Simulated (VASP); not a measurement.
# EuGa3 at 2 levels of theory: results, times and hardware

The system is a crystal of composition EuGa3. A run at the r²SCAN level (4 atoms, 4×4×4 k mesh) needed 5.6 min in VASP, with 1 MPI rank on an Intel Xeon Platinum 8488C (Sapphire Rapids). Every run below took under ten minutes.

Cell: 4 atoms, space group Pm-3m, edges of 4.331 Å, angles of 90°, 20.31 Å³ per atom. Single points with populations and fields on a grid, run with VASP 6.6.1. Settings: a 4×4×4 k mesh; spin-polarised.
- PBE (plane waves to 600 eV with PAW (Eu, Ga_d)): 1.7 min with 1 MPI rank on an AMD EPYC 7R13 (Zen 3); no gap, pressure 1.4 GPa, net moment 6.61 μB
- r²SCAN (plane waves to 800 eV with PAW (Eu, Ga_d)): 5.6 min with 1 MPI rank on an Intel Xeon Platinum 8488C (Sapphire Rapids); no gap, pressure 0.0 GPa, net moment 6.72 μB

No ratio is drawn from the two times, since the runs differ in hardware and settings. The time of r²SCAN includes a first step with PBE, which took 1.8 min.

Each step of the r²SCAN run was launched with `mpirun -np 1 vasp_std > vasp.out`.

Each time is the wall time of a single run on a host shared with other jobs, which makes it rough. Results belong to these settings; their convergence is not shown here.
